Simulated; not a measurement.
# The cost of calculations on C3H5Br

C3H5Br (SMILES C=C(C)Br) has 9 atoms, and is taken here as neutral and with spin multiplicity 1. A run at the CCSD(T)/def2-SVP level (99 basis functions) needed 39 s, on 1 thread of an AMD EPYC (Zen 3). Every run below took under a minute.

Neighbour distances: C–Br 1.94 Å, C–C 1.33 to 1.50 Å, C–H 1.08 to 1.10 Å. Single points, run with an electronic-structure code. Hardware for each run: 1 thread of an AMD EPYC (Zen 3).
- PBE0 (def2-TZVPD, 213 functions; also forces): 35 s; energy −2691.06189 hartree, HOMO–LUMO gap 7.02 eV, dipole 1.83 D
- MP2 (def2-TZVPP, 211 functions; 12 frozen orbitals): 26 s; energy −2689.73210 hartree, correlation energy −0.77900 hartree
- CCSD(T) (def2-SVP, 99 functions; 12 frozen orbitals): 39 s; energy −2689.20835 hartree, correlation energy −0.70102 hartree

No ratio to PBE0/def2-TZVPD is drawn for MP2/def2-TZVPP or CCSD(T)/def2-SVP, since the runs differ in settings.

Another geometry was used too. Neighbour distances: C–Br 1.92 Å, C–C 1.32 to 1.49 Å, C–H 1.08 to 1.09 Å. Single point, computed with an electronic-structure code. Settings: def2-SVP (99 functions); no search from other starts. r²SCAN-D4 took 7.5 s on 1 thread of an AMD EPYC (Zen 3). Result: energy −2690.98130 hartree.

The CCSD(T)/def2-SVP run was launched with `dft run input.yaml --threads 1 --pin off --max-ram 2610MiB --events-out events.jsonl --progress --plain --runs-dir runs`.

Each time is the wall time of a single run on a shared host, where other jobs can slow it. The program was a development build of December 2026, and later builds may differ in speed. Unless noted, its times include a search for a lower state from other starts. Results belong to these settings; their convergence is not shown here.
